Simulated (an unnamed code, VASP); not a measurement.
# RhAuS2 at 2 levels of theory: results, times and hardware

The system is a crystal of composition RhAuS2. A relaxation of cell and atoms at the r²SCAN+rVV10 level (8 atoms, 6×6×6 k mesh) finished in 48 s in the unnamed code, on 4 threads of an Arm Neoverse V2.

Starting cell: 8 atoms, space group I4_1/amd, edges of 6.498 Å, angles of 135.8°, 135.8° and 64.2°, 16.42 Å³ per atom. Relaxation of cell and atoms, computed with the unnamed code. Settings: plane waves to 500 eV with PAW; a 6×6×6 k mesh; no spin polarisation. r²SCAN+rVV10 took 48 s on 4 threads of an Arm Neoverse V2. Result: relaxed volume 16.70 Å³/atom, no gap.

The cell is the same as at the start above. Single point with forces and stress, computed with VASP 6.6.1. Settings: plane waves to 500 eV with PAW (Au, Rh_pv, S); a 6×6×6 k mesh; no spin polarisation; PBEsol. Result: no gap, pressure 0.0 GPa, largest force 0.007 eV/Å.

The r²SCAN+rVV10 run was launched with `dft run input.yaml --threads 4 --pin off --max-ram 4608MiB --backend cpu --events-out ev --progress --plain --runs-dir out`.

Times are wall-clock times, each measured once on a host shared with other jobs, which makes it rough. The times of the unnamed code are those of a development build of December 2026. The results hold for the settings shown, and need not be converged.
